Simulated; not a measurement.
# What HF and r²SCAN cost for CH6AlSSi

CH6AlSSi (SMILES [SiH2+][CH2][AlH][SH]) has 10 atoms, and is taken here with a charge of +1 and with spin multiplicity 1. A run at the r²SCAN-D4/def2-SVP level (98 basis functions) took 1.9 s, on 2 threads of an Arm Neoverse V1. Every run below took under ten seconds.

Neighbour distances include: Al–S 2.17 Å, Si–C 1.85 Å, Al–C 2.09 Å, S–H 1.33 Å. Single points, computed with an electronic-structure code. Each one ran with 2 threads of an Arm Neoverse V1.
- r²SCAN-D4 (def2-SVP, 98 functions; no search from other starts): 1.9 s; energy −971.14468 hartree
- HF (STO-3G, 38 functions): 0.16 s; energy −958.55154 hartree

No ratio is drawn from the two times, since the runs differ in settings.

The r²SCAN-D4/def2-SVP run was launched with `dft run input.yaml --threads 2 --pin off --max-ram 4350MiB --events-out events.jsonl --progress --plain --runs-dir runs`.

Times are wall-clock times, each measured once on a host shared with other jobs, which makes it rough. The program was a development build of December 2026, and later builds may differ in speed. Unless noted, its times include a search for a lower state from other starts. The results hold for the settings shown, and need not be converged.
